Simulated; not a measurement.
# The cost of calculations on Ge4Br8

The system is a sheet of composition Ge4Br8. A run at the r²SCAN level (12 atoms, 4×4×1 k mesh) finished in 8.4 min, on 4 threads of an Arm Neoverse V2. Every run below took under ten minutes.

Cell: 12 atoms, edges of 8.538, 7.082 and 30.217 Å, angles of 90°, 90° and 89.9°. Single points with forces and stress, run with an electronic-structure code. Settings: no spin polarisation.
- PBE (plane waves to 420 eV with PAW; 2×4×1 mesh): 35 s on 1 thread of an Intel Xeon 6975P-C (Granite Rapids); gap 2.54 eV, largest force 0.009 eV/Å
- PBEsol (plane waves to 420 eV with PAW; 4×4×1 mesh; also bands on a path, DOS, populations and fields on a grid): 5.1 min on 4 threads of an Arm Neoverse V2; gap 2.45 eV, largest force 0.267 eV/Å
- r²SCAN (plane waves to 500 eV with PAW; 4×4×1 mesh; also bands on a path, DOS and populations): 8.4 min on 4 threads of an Arm Neoverse V2; gap 2.88 eV, largest force 0.211 eV/Å

No ratio to PBE is drawn for r²SCAN, since the runs differ in hardware and settings.

The r²SCAN run was launched with `dft run input.yaml --threads 4 --pin off --max-ram 8192MiB --backend cpu --events-out ev --progress --plain --runs-dir out`.

Each time is the wall time of a single run on a host shared with other jobs, which makes it rough. The program was a development build of December 2026, and later builds may differ in speed. Gaps are read on the k mesh, which can miss the band edges. Results belong to these settings; their convergence is not shown here.
